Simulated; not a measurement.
How long does CCSDT(Q) take for GaPN?

GaPN has 3 atoms, and is taken here as neutral and with spin multiplicity 6, which need not be its ground state. A run at the CCSDT(Q)/cc-pVTZ level (107 basis functions) needed 41 s, on one NVIDIA H100 GPU and 2 threads of an AMD EPYC 7R13 (Zen 3).

Neighbour distances: Ga–P 2.42 Å, Ga–N 1.83 Å, P–N 1.71 Å. Single points, run with an electronic-structure code. Settings: unrestricted.

Method    Basis                    Energy (hartree)  Correlation energy (hartree)  Wall time  Hardware                                            Notes
PBE       cc-pVTZ (107 functions)  −2320.25637       –                             12 s       1 × NVIDIA H100 + 2 threads, AMD EPYC 7R13 (Zen 3)
r²SCAN    cc-pVTZ (107 functions)  −2320.71131       –                             8.5 s      1 × NVIDIA H100 + 2 threads, AMD EPYC 7R13 (Zen 3)
HF        cc-pVTZ (107 functions)  −2318.33690       –                             18 s       1 thread, AMD EPYC 7R13 (Zen 3)
B3LYP     cc-pVTZ (107 functions)  −2320.82843       –                             11 s       1 × NVIDIA H100 + 2 threads, AMD EPYC 7R13 (Zen 3)
PBE0      cc-pVTZ (107 functions)  −2320.32938       –                             9.0 s      1 × NVIDIA H100 + 2 threads, AMD EPYC 7R13 (Zen 3)
ωB97M-V   cc-pVTZ (107 functions)  −2320.62563       –                             12 s       1 × NVIDIA H100 + 2 threads, AMD EPYC 7R13 (Zen 3)
B2PLYP    cc-pVTZ (107 functions)  −2320.19009       –                             14 s       1 × NVIDIA H100 + 2 threads, AMD EPYC 7R13 (Zen 3)  20 frozen orbitals
MP2       cc-pVDZ (59 functions)   −2318.45731       −0.22737                      12 s       1 thread, Arm Neoverse V2                           20 frozen orbitals; also forces
RPA@PBE   cc-pVTZ (107 functions)  −2318.83738       −0.54664                      18 s       1 × NVIDIA H100 + 2 threads, AMD EPYC 7R13 (Zen 3)  20 frozen orbitals
CCSD(T)   cc-pVTZ (107 functions)  −2318.67499       −0.33809                      20 s       1 × NVIDIA H100 + 2 threads, AMD EPYC 7R13 (Zen 3)  20 frozen orbitals
CCSDT(Q)  cc-pVTZ (107 functions)  −2318.67765       −0.34075                      41 s       1 × NVIDIA H100 + 2 threads, AMD EPYC 7R13 (Zen 3)  20 frozen orbitals

No ratio to PBE/cc-pVTZ is drawn for the higher levels, because of different hardware or settings or searches for a lower state. CCSDT(Q)/cc-pVTZ lies 2.66 millihartree below CCSD(T)/cc-pVTZ. A busy host probably lengthened several of these runs.

The CCSDT(Q)/cc-pVTZ run was launched with:
    dft run in.yaml --threads 2 --pin off --events-out ev --progress --plain --max-ram 24576MiB --backend cuda --devices 0, --max-vram 18GiB

Times are wall-clock times, each measured once on a host shared with other jobs, which makes it rough. Other jobs may have used the GPU too. The times of the program are those of a development build of December 2026. Unless noted, its times include a search for a lower state from other starts. Results belong to these settings; their convergence is not shown here.
